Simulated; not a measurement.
# C4H12N2W: results and run times by method

C4H12N2W has 19 atoms, and is taken here as neutral and with spin multiplicity 3, which need not be its ground state. A run at the PBE0-D4/def2-TZVP level (298 basis functions) took 69 s, on 4 threads of an Arm Neoverse V2. Every run below took under five minutes.

Neighbour distances: W–N 1.77 Å, W–C 2.14 Å, C–N 1.42 Å, C–H 1.11 Å. Single points, computed with an electronic-structure code. Settings: def2-TZVP (298 functions); unrestricted; no search from other starts; core potential. Each one ran with 4 threads of an Arm Neoverse V2.

| Method | Energy (hartree) | Wall time | Notes |
| --- | --- | --- | --- |
| PBE-D4 | −335.99261 | 22 s | started from an earlier run |
| r²SCAN-D4 | −336.16381 | 44 s | started from an earlier run |
| PBE0-D4 | −335.94625 | 69 s |  |

No ratio to PBE-D4 is drawn for r²SCAN-D4 or PBE0-D4, because of different settings or a start from an earlier run.

The PBE0-D4 run was launched with `dft run in.yaml --threads 4 --pin off --events-out ev --progress --plain --max-ram 4787MiB`.

Times are wall-clock times, each measured once on a host shared with other jobs, which makes it rough. The times of the program are those of a development build of December 2026. Results belong to these settings; their convergence is not shown here.
